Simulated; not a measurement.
# How long does PBE0 take for AlAsNH4?

AlAsNH4 (SMILES [NH-][AlH][AsH2]) has 7 atoms, and is taken here with a charge of −1 and with spin multiplicity 1. A geometry optimisation at the PBE0/def2-mTZVP level (89 basis functions) needed 14 s, on 2 threads of an AMD EPYC 7B13 (Zen 3).

Neighbour distances at the start include: Al–As 2.49 Å, Al–N 1.70 Å, As–H 1.53 Å, Al–H 1.65 Å. Geometry optimisations, run with an electronic-structure code.

| Method | Basis | Energy (hartree) | Wall time | Hardware |
| --- | --- | --- | --- | --- |
| PBE-D4 | def2-TZVP (140 functions) | −2534.98943 | 11 s | 2 threads, Intel Xeon 6975P-C (Granite Rapids) |
| B3LYP-D4 | def2-SVP (84 functions) | −2535.16274 | 25 s | 1 thread, Arm Neoverse V1 |
| PBE0 | def2-mTZVP (89 functions) | −2535.04937 | 14 s | 2 threads, AMD EPYC 7B13 (Zen 3) |

No ratio to PBE-D4/def2-TZVP is drawn for B3LYP-D4/def2-SVP or PBE0/def2-mTZVP, since the runs differ in hardware and settings.

The PBE0/def2-mTZVP run was launched with `dft run input.yaml --threads 2 --pin off --max-ram 3072MiB --backend cpu --events-out ev --progress --plain --runs-dir out`.

Times are wall-clock times, each measured once on a shared host, where other jobs can slow it. The times of the program are those of a development build of December 2026. Unless noted, its times include a search for a lower state from other starts. Results belong to these settings; their convergence is not shown here.
